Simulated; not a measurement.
The cost of calculations on C5H13BO

C5H13BO has 20 atoms, and is taken here as neutral and with spin multiplicity 3, which need not be its ground state. A run at the PBE0-D4/def2-TZVP level (295 basis functions) finished in 16 s, on 4 threads of an Arm Neoverse V1.

Neighbour distances include: C–O 1.41 Å, B–O 1.37 Å, C–C 1.53 to 1.54 Å, B–C 1.58 to 1.59 Å. Single points, computed with an electronic-structure code. Settings: def2-TZVP (295 functions); unrestricted; no search from other starts. Hardware for each run: 4 threads of an Arm Neoverse V1.

Method     Energy (hartree)  Wall time  Notes
PBE-D4     −297.99716        8.5 s      started from an earlier run
r²SCAN-D4  −298.21049        15 s       started from an earlier run
PBE0-D4    −298.02607        16 s

No ratio to PBE-D4 is drawn for r²SCAN-D4 or PBE0-D4, because of different settings or a start from an earlier run.

The PBE0-D4 run was launched with:
    dft run in.yaml --threads 4 --pin off --events-out ev --progress --plain --max-ram 4787MiB

Times are wall-clock times, each measured once on a host shared with other jobs, which makes it rough. The times of the program are those of a development build of December 2026. Results belong to these settings; their convergence is not shown here.
